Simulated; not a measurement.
# How long does CCSDT(Q) take for GePH3?

GePH3 has 5 atoms, and is taken here as neutral and with spin multiplicity 3, which need not be its ground state. A run at the CCSDT(Q)/cc-pVTZ level (119 basis functions) took 65 s, on one NVIDIA H100 GPU and 2 threads of an AMD EPYC 7R13 (Zen 3).

Neighbour distances: Ge–P 2.30 Å, Ge–H 1.59 Å, P–H 1.41 Å. Single points, computed with an electronic-structure code. Settings: cc-pVTZ (119 functions); unrestricted.

| Method | Energy (hartree) | Correlation energy (hartree) | Dipole (D) | Wall time | Hardware | Notes |
| --- | --- | --- | --- | --- | --- | --- |
| PBE | −2419.63886 | – | – | 8.5 s | 1 × NVIDIA H100 + 2 threads, AMD EPYC 7R13 (Zen 3) |  |
| B97M-V | −2419.63673 | – | – | 9.0 s | 1 × NVIDIA H100 + 2 threads, AMD EPYC 7R13 (Zen 3) |  |
| r²SCAN | −2420.08169 | – | 0.90 | 8.5 s | 1 × NVIDIA H100 + 2 threads, AMD EPYC 7R13 (Zen 3) | also forces |
| HF | −2417.83280 | – | – | 5.0 s | 1 thread, AMD EPYC 7R13 (Zen 3) |  |
| B3LYP | −2420.18586 | – | – | 7.5 s | 1 × NVIDIA H100 + 2 threads, AMD EPYC 7R13 (Zen 3) |  |
| PBE0 | −2419.72384 | – | 0.86 | 8.0 s | 1 × NVIDIA H100 + 2 threads, AMD EPYC 7R13 (Zen 3) | also forces |
| ωB97M-V | −2419.96587 | – | 0.76 | 9.0 s | 1 × NVIDIA H100 + 2 threads, AMD EPYC 7R13 (Zen 3) | also forces |
| B2PLYP | −2419.57348 | – | – | 9.0 s | 1 × NVIDIA H100 + 2 threads, AMD EPYC 7R13 (Zen 3) | 19 frozen orbitals |
| RPA@PBE | −2418.27231 | −0.48212 | – | 10 s | 1 × NVIDIA H100 + 2 threads, AMD EPYC 7R13 (Zen 3) | 19 frozen orbitals |
| CCSD(T) | −2418.11992 | −0.28709 | – | 10 s | 1 × NVIDIA H100 + 2 threads, AMD EPYC 7R13 (Zen 3) | 19 frozen orbitals; also forces |
| CCSDT(Q) | −2418.12219 | −0.28936 | – | 65 s | 1 × NVIDIA H100 + 2 threads, AMD EPYC 7R13 (Zen 3) | 19 frozen orbitals |

No ratio to PBE is drawn for the higher levels, because of different settings or searches for a lower state. CCSDT(Q) lies 2.27 millihartree below CCSD(T).

Another geometry was used too. Neighbour distances: Ge–P 2.29 Å, Ge–H 1.58 Å, P–H 1.34 to 1.49 Å. The geometry need not be a minimum. Single points, computed with an electronic-structure code. Settings: unrestricted. Hardware for each run: 1 thread of an AMD EPYC.

| Method | Basis | Energy (hartree) | Correlation energy (hartree) | Wall time | Notes |
| --- | --- | --- | --- | --- | --- |
| PBE | cc-pVDZ (60 functions) | −2419.56639 | – | 2.5 s |  |
| MP2 | 6-31G (48 functions) | −2417.68559 | −0.30327 | 1.7 s | no frozen orbitals; no search from other starts |

No cost ratio is given, since the runs differ in settings.

The CCSDT(Q)/cc-pVTZ run was launched with `dft run in.yaml --threads 2 --pin off --events-out ev --progress --plain --max-ram 24576MiB --backend cuda --devices 0, --max-vram 18GiB`.

Each time is the wall time of a single run on a host shared with other jobs, which makes it rough. Other jobs may have used the GPU too. The program was a development build of December 2026, and later builds may differ in speed. Unless noted, its times include a search for a lower state from other starts. Results belong to these settings; their convergence is not shown here.
